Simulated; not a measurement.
# C31H19F3OS4 at 3 levels of theory: results, times and hardware

C31H19F3OS4 (SMILES COc1ccc(-c2ccc(-c3ccc(-c4ccc(-c5ccc(-c6ccc(C(F)=C(F)F)cc6)s5)s4)s3)s2)cc1) has 58 atoms, and is taken here as neutral and with spin multiplicity 1. A run at the PBE0-D4/def2-SVP level (657 basis functions) finished in 17 s, on one NVIDIA H100 GPU and 2 threads of an AMD EPYC 7R13 (Zen 3), building on an earlier run.

Neighbour distances include: C–S 1.75 Å, C–F 1.32 to 1.36 Å, C–O 1.36 to 1.42 Å, C–C 1.36 to 1.46 Å. Single points, computed with an electronic-structure code. Settings: def2-SVP (657 functions); no search from other starts; density fitting; started from an earlier run. Each one ran with one NVIDIA H100 GPU and 2 threads of an AMD EPYC 7R13 (Zen 3).

| Method | Energy (hartree) | HOMO–LUMO gap (eV) | Dipole (D) | Wall time | Notes |
| --- | --- | --- | --- | --- | --- |
| PBE-D4 | −3156.17446 | 1.55 | – | 14 s |  |
| r²SCAN-D4 | −3157.67412 | 1.66 | – | 16 s |  |
| PBE0-D4 | −3156.36338 | 2.78 | 4.48 | 17 s | also forces |

No ratio to PBE-D4 is drawn for r²SCAN-D4 or PBE0-D4, because of different settings or a start from an earlier run. A busy host probably lengthened the runs of PBE-D4 and r²SCAN-D4.

The PBE0-D4 run was launched with `dft run in.yaml --threads 2 --pin off --events-out ev --progress --plain --max-ram 32768MiB --backend cuda --devices 0, --max-vram 18GiB`.

Times are wall-clock times, each measured once on a host shared with other jobs, which makes it rough. Other jobs may have used the GPU too. The times of the program are those of a development build of December 2026. The results hold for the settings shown, and need not be converged.
